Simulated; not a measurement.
# Cs17As6: results and run times by method

The system is a supercell of composition Cs17As6 with a charge of −1 per cell. A run at the r²SCAN level (23 atoms, 2×2×2 k mesh) finished in 2.8 min, on 1 thread of an AMD EPYC 7R43 (Zen 3). Every run below took under ten minutes.

Starting cell: 23 atoms, edges of 10.858, 10.858 and 11.292 Å, angles of 90°, 90° and 120°, 50.13 Å³ per atom. Relaxation of the atoms, run with an electronic-structure code. Further output: populations and field gradients. Settings: plane waves to 420 eV with PAW; a 2×2×2 k mesh; no spin polarisation. PBE took 8.6 min on 1 thread of an Arm Neoverse V1. Result: no gap.

Another structure of this composition: 23 atoms, edges of 10.783, 10.783 and 11.147 Å, angles of 90°, 90° and 120°, 48.80 Å³ per atom. Single point with forces, stress, populations and field gradients, run with an electronic-structure code. Settings: plane waves to 500 eV with PAW; a 2×2×2 k mesh; no spin polarisation. r²SCAN took 2.8 min on 1 thread of an AMD EPYC 7R43 (Zen 3). Result: gap 0.39 eV, largest force 0.058 eV/Å.

The r²SCAN run was launched with `dft run input.yaml --threads 1 --pin off --max-ram 3072MiB --backend cpu --events-out ev --progress --plain --runs-dir out`.

Times are wall-clock times, each measured once on a shared host, where other jobs can slow it. The times of the program are those of a development build of December 2026. Gaps lie between the cell's highest filled and lowest empty level on the k mesh. The results hold for the settings shown, and need not be converged.
